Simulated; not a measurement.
# MgTe2: results and run times by method

The system is a crystal of composition MgTe2. A run at the r²SCAN level (3 atoms, 5×5×5 k mesh) needed 15 s, on 2 threads of an Arm Neoverse V2. Every run below took under a minute.

Cell: 3 atoms, space group P4/mmm, edges of 4.687, 4.687 and 4.173 Å, angles of 90°, 30.56 Å³ per atom. Single points with forces and stress, run with an electronic-structure code. Settings: no spin polarisation. Each one ran with 2 threads of an Arm Neoverse V2.
- PBE (plane waves to 420 eV with PAW; 6×6×7 mesh; also fields on a grid): 3.0 s; no gap, pressure 0.0 GPa
- r²SCAN (plane waves to 500 eV with PAW; 5×5×5 mesh; also bands on a path and band characters): 15 s; no gap, pressure −0.5 GPa

No ratio is drawn from the two times, since the runs differ in settings.

The r²SCAN run was launched with `dft run input.yaml --threads 2 --pin off --max-ram 5632MiB --backend cpu --events-out ev --progress --plain --runs-dir out`.

Each time is the wall time of a single run on a host shared with other jobs, which makes it rough. The program was a development build of December 2026, and later builds may differ in speed. Results belong to these settings; their convergence is not shown here.
